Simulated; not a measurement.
C3H8BNSi at 3 levels of theory: results, times and hardware

C3H8BNSi (SMILES CNBC#C[SiH3]) has 14 atoms, and is taken here as neutral and with spin multiplicity 1. A run at the CCSD(T)/def2-SVP level (128 basis functions) needed 18 s, on 2 threads of an Intel Xeon at 2.7 GHz. Every run below took under a minute.

Neighbour distances include: Si–C 1.83 Å, C–N 1.44 Å, C–C 1.23 Å, B–N 1.39 Å. Single points, run with an electronic-structure code. Each one ran with 2 threads of an Intel Xeon at 2.7 GHz.

Method   Basis                       Energy (hartree)  Correlation energy (hartree)  Wall time  Notes
MP2      def2-TZVPP (309 functions)  −487.32237        −0.90789                      14 s       10 frozen orbitals
CCSD(T)  def2-SVP (128 functions)    −486.92674        −0.83460                      18 s       10 frozen orbitals

No ratio is drawn from the two times, since the runs differ in settings.

Another geometry was used too. Neighbour distances include: Si–C 1.84 Å, C–N 1.44 Å, C–C 1.21 Å, B–N 1.38 Å. Single point, computed with an electronic-structure code. Settings: def2-SVP (128 functions); no search from other starts. r²SCAN-D4 took 2.3 s on 2 threads of an Intel Xeon at 2.7 GHz. Result: energy −487.82471 hartree.

The CCSD(T)/def2-SVP run was launched with:
    dft run input.yaml --threads 2 --pin off --max-ram 4350MiB --events-out events.jsonl --progress --plain --runs-dir runs

Times are wall-clock times, each measured once on a host shared with other jobs, which makes it rough. The program was a development build of December 2026, and later builds may differ in speed. Unless noted, its times include a search for a lower state from other starts. Results belong to these settings; their convergence is not shown here.
